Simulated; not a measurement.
# CH6OSi2: results and run times by method

CH6OSi2 (SMILES C1O[SiH2][SiH2]1) has 10 atoms, and is taken here as neutral and with spin multiplicity 1. A run at the CCSD(T)/def2-TZVPP level (230 basis functions) took 2.5 min, on 2 threads of an Arm Neoverse V1. Every run below took under five minutes.

Neighbour distances include: Si–Si 2.32 Å, Si–O 1.67 Å, Si–C 1.93 Å, C–O 1.45 Å. Single points, computed with an electronic-structure code. Each run used 2 threads of an Arm Neoverse V1.

| Method | Basis | Energy (hartree) | Correlation energy (hartree) | HOMO–LUMO gap (eV) | Dipole (D) | Wall time | Notes |
| --- | --- | --- | --- | --- | --- | --- | --- |
| BLYP-D4 | def2-TZVPP (230 functions) | −695.95640 | – | 5.33 | – | 3.8 s |  |
| revPBE-D4 | def2-TZVPP (230 functions) | −695.84944 | – | 5.35 | – | 4.0 s |  |
| B97M-V | def2-TZVPP (230 functions) | −695.81499 | – | 5.82 | – | 16 s |  |
| r²SCAN-D4 | def2-TZVPP (230 functions) | −695.87022 | – | 5.92 | 1.22 | 9.0 s | also forces |
| HF | x2c-TZVPPall (230 functions) | −695.42326 | – | – | 1.62 | 7.0 s | also forces |
| BHLYP-D4 | def2-TZVPP (230 functions) | −695.93208 | – | 9.23 | – | 6.5 s |  |
| HSE06-D4 | def2-TZVPP (230 functions) | −695.59684 | – | 6.54 | – | 7.0 s |  |
| PBE0-D4 | def2-TZVPP (230 functions) | −695.61654 | – | 7.31 | – | 7.0 s |  |
| PBE-QIDH | def2-TZVPP (230 functions) | −695.42246 | – | – | – | 9.5 s | 12 frozen orbitals |
| MP2 | def2-QZVPP (434 functions) | −694.87122 | −0.69492 | – | – | 44 s | 12 frozen orbitals |
| RPA@PBE | def2-TZVPP (230 functions) | −695.21384 | −1.11909 | – | – | 7.5 s | 12 frozen orbitals |
| CCSD(T) | def2-TZVPP (230 functions) | −694.87238 | −0.71959 | – | – | 2.5 min | 12 frozen orbitals |

At the same numerical settings on the same kind of machine, PBE-QIDH/def2-TZVPP took about 2.5 times as long as BLYP-D4/def2-TZVPP, RPA@PBE/def2-TZVPP about 2.0 times and CCSD(T)/def2-TZVPP about 39 times. No ratio to BLYP-D4/def2-TZVPP is drawn for r²SCAN-D4/def2-TZVPP or MP2/def2-QZVPP, since the runs differ in settings.

The CCSD(T)/def2-TZVPP run was launched with `dft run in.yaml --threads 2 --pin off --events-out ev --progress --plain --max-ram 4352MiB`.

Times are wall-clock times, each measured once on a host shared with other jobs, which makes it rough. The times of the program are those of a development build of December 2026. Unless noted, its times include a search for a lower state from other starts. The results hold for the settings shown, and need not be converged.
